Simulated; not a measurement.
# The cost of calculations on C2H11ClSi3

C2H11ClSi3 (SMILES [SiH3]CC[SiH2][SiH2]Cl) has 17 atoms, and is taken here as neutral and with spin multiplicity 1. A run at the r²SCAN-D4/def2-SVP level (155 basis functions) needed 2.7 s, on 4 threads of an Arm Neoverse V1. Every run below took under ten seconds.

Neighbour distances include: Si–Cl 2.03 Å, Si–Si 2.32 Å, Si–C 1.90 to 1.91 Å, C–C 1.53 Å. Single points, run with an electronic-structure code. Each run used 4 threads of an Arm Neoverse V1.
- r²SCAN-D4 (def2-SVP, 155 functions; no search from other starts): 2.7 s; energy −1410.91025 hartree
- HF (STO-3G, 57 functions): 0.24 s; energy −1392.71049 hartree

No ratio is drawn from the two times, since the runs differ in settings.

The r²SCAN-D4/def2-SVP run was launched with `dft run input.yaml --threads 4 --pin off --max-ram 7830MiB --events-out events.jsonl --progress --plain --runs-dir runs`.

Each time is the wall time of a single run on a host shared with other jobs, which makes it rough. The times of the program are those of a development build of December 2026. Unless noted, its times include a search for a lower state from other starts. Results belong to these settings; their convergence is not shown here.
